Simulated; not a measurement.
# Timings for Ni4: PBE, MP2 and more

Ni4 has 4 atoms, and is taken here as neutral and with spin multiplicity 1. A run at the MP2/def2-TZVP level (180 basis functions) needed 63 s, on 4 threads of an Intel Xeon 6975P-C (Granite Rapids), building on an earlier run. Every run below took under five minutes.

Neighbour distances: Ni–Ni 2.13 to 2.71 Å. Single points, computed with an electronic-structure code. Settings: no search from other starts. Hardware for each run: 4 threads of an Intel Xeon 6975P-C (Granite Rapids).
- PBE-D4 (def2-TZVP, 180 functions; started from an earlier run): 1.7 s; energy −6032.41375 hartree
- r²SCAN-D4 (def2-TZVP, 180 functions; started from an earlier run): 3.3 s; energy −6033.22573 hartree, HOMO–LUMO gap 0.08 eV
- HF (def2-TZVP, 180 functions; started from an earlier run): 11 s; energy −6026.78086 hartree, HOMO–LUMO gap 6.56 eV
- B3LYP-D4 (6-31G, 108 functions): 3.5 s; energy −6032.26411 hartree, HOMO–LUMO gap 1.75 eV
- PBE0-D4 (def2-TZVP, 180 functions; started from an earlier run): 4.9 s; energy −6032.23395 hartree, HOMO–LUMO gap 2.44 eV
- MP2 (def2-TZVP, 180 functions; 20 frozen orbitals; started from an earlier run): 63 s; energy −6029.45154 hartree, correlation energy −2.67068 hartree

No ratio to PBE-D4/def2-TZVP is drawn for the higher levels, because of different settings or a start from an earlier run.

The MP2/def2-TZVP run was launched with `dft run in.yaml --threads 4 --pin off --events-out ev --progress --plain --max-ram 8704MiB`.

Times are wall-clock times, each measured once on a shared host, where other jobs can slow it. The times of the program are those of a development build of December 2026. Results belong to these settings; their convergence is not shown here.
